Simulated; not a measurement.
# CH3CaGa at 2 levels of theory: results, times and hardware

CH3CaGa (SMILES [CH]1[CaH2][Ga]1) has 6 atoms, and is taken here as neutral and with spin multiplicity 3, which need not be its ground state. A run at the r²SCAN-D4/def2-SVP level (85 basis functions) needed 4.5 s, on 2 threads of an Arm Neoverse V1.

Neighbour distances include: Ca–Ga 2.84 Å, Ga–C 2.04 Å, Ca–C 2.60 Å, Ca–H 1.81 to 1.85 Å. Single points, computed with an electronic-structure code. Settings: unrestricted. Each one ran with 2 threads of an Arm Neoverse V1.
- r²SCAN-D4 (def2-SVP, 85 functions; no search from other starts): 4.5 s; energy −2641.72743 hartree
- HF (STO-3G, 39 functions): 3.9 s; energy −2609.83677 hartree

No ratio is drawn from the two times, since the runs differ in settings. ⟨S²⟩ of the unrestricted determinant reaches 2.97, against 2.00 for a pure spin state.

The r²SCAN-D4/def2-SVP run was launched with `dft run input.yaml --threads 2 --pin off --max-ram 4350MiB --events-out events.jsonl --progress --plain --runs-dir runs`.

Times are wall-clock times, each measured once on a shared host, where other jobs can slow it. The program was a development build of December 2026, and later builds may differ in speed. Unless noted, its times include a search for a lower state from other starts. The results hold for the settings shown, and need not be converged.
